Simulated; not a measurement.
# How long does CCSD(T) take for C3H9BFNO?

C3H9BFNO has 16 atoms, and is taken here with a charge of +1 and with spin multiplicity 2. A run at the CCSD(T)/def2-TZVPP level (343 basis functions) finished in 64 s, on one NVIDIA H100 GPU and 2 threads of an AMD EPYC 7R13 (Zen 3). Every run below took under five minutes.

Neighbour distances include: C–O 1.43 Å, B–F 1.35 Å, B–O 1.36 Å, C–C 1.51 Å. Single points, computed with an electronic-structure code. Settings: unrestricted. Hardware for each run: one NVIDIA H100 GPU and 2 threads of an AMD EPYC 7R13 (Zen 3).

| Method | Basis | Energy (hartree) | Correlation energy (hartree) | Wall time | Notes |
| --- | --- | --- | --- | --- | --- |
| PBE-D4 | def2-TZVPP (343 functions) | −373.94408 | – | 7.0 s |  |
| r²SCAN-D4 | def2-TZVPP (343 functions) | −374.18794 | – | 7.5 s |  |
| B3LYP-D4 | def2-TZVPP (343 functions) | −374.40386 | – | 4.1 s |  |
| PBE0-D4 | def2-TZVPP (343 functions) | −373.96095 | – | 4.3 s |  |
| ωB97M-V | def2-TZVPP (343 functions) | −374.21895 | – | 7.0 s |  |
| B2PLYP | def2-TZVPP (343 functions) | −374.08688 | – | 6.5 s | 7 frozen orbitals |
| MP2 | def2-QZVPP (669 functions) | −373.65307 | −1.35811 | 12 s | 7 frozen orbitals |
| CCSD(T) | def2-TZVPP (343 functions) | −373.64934 | −1.37163 | 64 s | 7 frozen orbitals |

No ratio to PBE-D4/def2-TZVPP is drawn for the higher levels, because of different settings or searches for a lower state.

The CCSD(T)/def2-TZVPP run was launched with `dft run in.yaml --threads 2 --pin off --events-out ev --progress --plain --max-ram 20480MiB --backend cuda --devices 0, --max-vram 18GiB`.

Times are wall-clock times, each measured once on a shared host, where other jobs can slow it. Other jobs may have used the GPU too. The program was a development build of December 2026, and later builds may differ in speed. Unless noted, its times include a search for a lower state from other starts. Results belong to these settings; their convergence is not shown here.
